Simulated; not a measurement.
Timings for CH3ClSi: PBE, CCSD(T) and more

CH3ClSi (SMILES [SiH2]=CCl) has 6 atoms, and is taken here as neutral and with spin multiplicity 1. A run at the CCSD(T)/def2-TZVPP level (157 basis functions) took 17 s, on 2 threads of an Arm Neoverse V1. Every run below took under a minute.

Neighbour distances: C–Cl 1.72 Å, Si–C 1.71 Å, Si–H 1.47 to 1.48 Å, C–H 1.08 Å. Single points, run with an electronic-structure code. Settings: def2-TZVPP (157 functions). Each one ran with 2 threads of an Arm Neoverse V1.

Method     Energy (hartree)  Correlation energy (hartree)  HOMO–LUMO gap (eV)  Wall time  Notes
PBE-D4     −789.18700        –                             –                   1.4 s
r²SCAN-D4  −789.49074        –                             –                   3.3 s
B3LYP-D4   −789.61952        –                             –                   2.0 s
PBE0-D4    −789.25157        –                             4.80                2.0 s
ωB97M-V    −789.50353        –                             –                   6.0 s
CCSD(T)    −788.54782        −0.54036                      –                   17 s       11 frozen orbitals

With matching settings and hardware, r²SCAN-D4 took about 2.4 times as long as PBE-D4, ωB97M-V about 4.3 times and CCSD(T) about 12 times.

The CCSD(T) run was launched with:
    dft run in.yaml --threads 2 --pin off --events-out ev --progress --plain --max-ram 4352MiB

Each time is the wall time of a single run on a shared host, where other jobs can slow it. The times of the program are those of a development build of December 2026. Unless noted, its times include a search for a lower state from other starts. Results belong to these settings; their convergence is not shown here.
